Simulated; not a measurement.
# CH4FNO3: results and run times by method

CH4FNO3 (SMILES ONOC(O)F) has 10 atoms, and is taken here as neutral and with spin multiplicity 1. A run at the r²SCAN-D4/def2-SVP level (104 basis functions) finished in 1.6 s, on 2 threads of an Arm Neoverse V2. Every run below took under ten seconds.

Neighbour distances include: C–F 1.40 Å, N–O 1.40 to 1.45 Å, C–O 1.35 to 1.37 Å, O–H 0.97 Å. Single points, computed with an electronic-structure code. Each run used 2 threads of an Arm Neoverse V2.

| Method | Basis | Energy (hartree) | Wall time | Notes |
| --- | --- | --- | --- | --- |
| r²SCAN-D4 | def2-SVP (104 functions) | −420.15459 | 1.6 s | no search from other starts |
| HF | STO-3G (34 functions) | −412.96167 | 0.14 s |  |

No ratio is drawn from the two times, since the runs differ in settings.

The r²SCAN-D4/def2-SVP run was launched with `dft run input.yaml --threads 2 --pin off --max-ram 4350MiB --events-out events.jsonl --progress --plain --runs-dir runs`.

Each time is the wall time of a single run on a host shared with other jobs, which makes it rough. The times of the program are those of a development build of December 2026. Unless noted, its times include a search for a lower state from other starts. The results hold for the settings shown, and need not be converged.
